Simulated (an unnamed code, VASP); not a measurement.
# CaNiO3: results and run times by method

The system is a crystal of composition CaNiO3. A run at the PBE0 level (5 atoms, 5×5×5 k mesh) needed 63 min in VASP, with 4 MPI ranks on an Intel Xeon Platinum 8559C (Emerald Rapids).

Starting cell: 5 atoms, space group Pm-3m, edges of 3.920 Å, angles of 90°, 12.05 Å³ per atom. Relaxation of cell and atoms, run with the unnamed code. Further output: populations. Settings: plane waves to 420 eV with PAW; a 6×6×6 k mesh; spin-polarised; PBE. Result: relaxed volume 10.66 Å³/atom, no gap, net moment 0.88 μB.

Another cell: 5 atoms, space group Pm-3m, edges of 3.819 Å, angles of 90°, 11.14 Å³ per atom. Single point with populations, computed with VASP 6.6.1. Settings: plane waves to 520 eV with PAW (Ca_sv, Ni, O); a 5×5×5 k mesh; spin-polarised. PBE0 took 63 min with 4 MPI ranks on an Intel Xeon Platinum 8559C (Emerald Rapids). Result: no gap, pressure −10.2 GPa, net moment 0.99 μB.

The time of PBE0 includes a first step with PBE, which took 18 s.

Each step of the PBE0 run was launched with `mpirun -np 4 vasp_std > vasp.out`.

Times are wall-clock times, each measured once on a shared host, where other jobs can slow it. The results hold for the settings shown, and need not be converged.
